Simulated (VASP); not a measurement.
# LiPS3: results and run times by method

The system is a crystal of composition LiPS3. A run at the r²SCAN level (5 atoms, 6×6×6 k mesh) finished in 24 min in VASP, with 1 MPI rank on an AMD EPYC (Zen 5).

Cell: 5 atoms, space group Cm, edges of 5.280, 5.280 and 6.096 Å, angles of 95.3°, 95.3° and 81.6°, 33.36 Å³ per atom. Single points with forces and stress, computed with VASP 6.6.1. Settings: a 6×6×6 k mesh; no spin polarisation. Hardware for each run: 1 MPI rank on an AMD EPYC (Zen 5).
- PBE (plane waves to 750 eV with PAW (Li_sv, P, S)): 4.7 min; gap 1.71 eV, pressure −0.3 GPa, largest force 0.143 eV/Å
- r²SCAN (plane waves to 830 eV with PAW (Li_sv, P, S)): 24 min; gap 1.98 eV, pressure −1.3 GPa, largest force 0.598 eV/Å

No ratio is drawn from the two times, since the runs differ in settings. The time of r²SCAN includes a first step with PBE, which took 5.6 min.

Each step of the r²SCAN run was launched with `mpirun -np 1 vasp_std > vasp.out`.

Times are wall-clock times, each measured once on a shared host, where other jobs can slow it. Gaps are read on the k mesh, which can miss the band edges. The results hold for the settings shown, and need not be converged.
